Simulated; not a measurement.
# BGeNH at 12 levels of theory: results, times and hardware

BGeNH has 4 atoms, and is taken here with a charge of +1 and with spin multiplicity 3, which need not be its ground state. A run at the CCSDT(Q)/cc-pVDZ level (60 basis functions) took 88 s, on 1 thread of an Arm Neoverse V1.

Neighbour distances: Ge–N 1.83 Å, B–N 1.26 Å, Ge–H 1.60 Å. Single points, computed with an electronic-structure code. Each one ran with 1 thread of an Arm Neoverse V1.

| Method | Basis | Energy (hartree) | Correlation energy (hartree) | Wall time | Notes |
| --- | --- | --- | --- | --- | --- |
| PBE | cc-pVDZ (60 functions) | −2156.34525 | – | 2.0 s | unrestricted |
| r²SCAN | cc-pVDZ (60 functions) | −2156.70551 | – | 5.5 s | unrestricted |
| HF | cc-pVDZ (60 functions) | −2154.69184 | – | 3.0 s | unrestricted |
| B3LYP | cc-pVDZ (60 functions) | −2156.81008 | – | 3.2 s | unrestricted |
| PBE0 | cc-pVDZ (60 functions) | −2156.39690 | – | 3.0 s | unrestricted |
| ωB97M-V | cc-pVDZ (60 functions) | −2156.61659 | – | 14 s | unrestricted |
| B2PLYP | cc-pVDZ (60 functions) | −2156.26805 | – | 4.8 s | 16 frozen orbitals; unrestricted |
| MP2 | cc-pVDZ (60 functions) | −2154.97231 | −0.28047 | 8.0 s | 11 frozen orbitals; unrestricted |
| RPA@PBE | cc-pVDZ (60 functions) | −2155.11371 | −0.46410 | 3.2 s | 16 frozen orbitals; unrestricted |
| FIC-NEVPT4(SD)(4,5) | STO-3G (29 functions) | −2130.29304 | – | 3.7 s | frozen core; restricted open-shell |
| CCSD(T) | cc-pVDZ (60 functions) | −2154.98856 | −0.29672 | 26 s | 16 frozen orbitals; unrestricted |
| CCSDT(Q) | cc-pVDZ (60 functions) | −2154.99138 | −0.29953 | 88 s | 16 frozen orbitals; unrestricted |

No ratio to PBE/cc-pVDZ is drawn for the higher levels, because of different settings or searches for a lower state. CCSDT(Q)/cc-pVDZ lies 2.82 millihartree below CCSD(T)/cc-pVDZ.

The CCSDT(Q)/cc-pVDZ run was launched with `dft run in.yaml --threads 1 --pin off --events-out ev --progress --plain --max-ram 2393MiB`.

Each time is the wall time of a single run on a host shared with other jobs, which makes it rough. The program was a development build of December 2026, and later builds may differ in speed. Unless noted, its times include a search for a lower state from other starts. The results hold for the settings shown, and need not be converged.
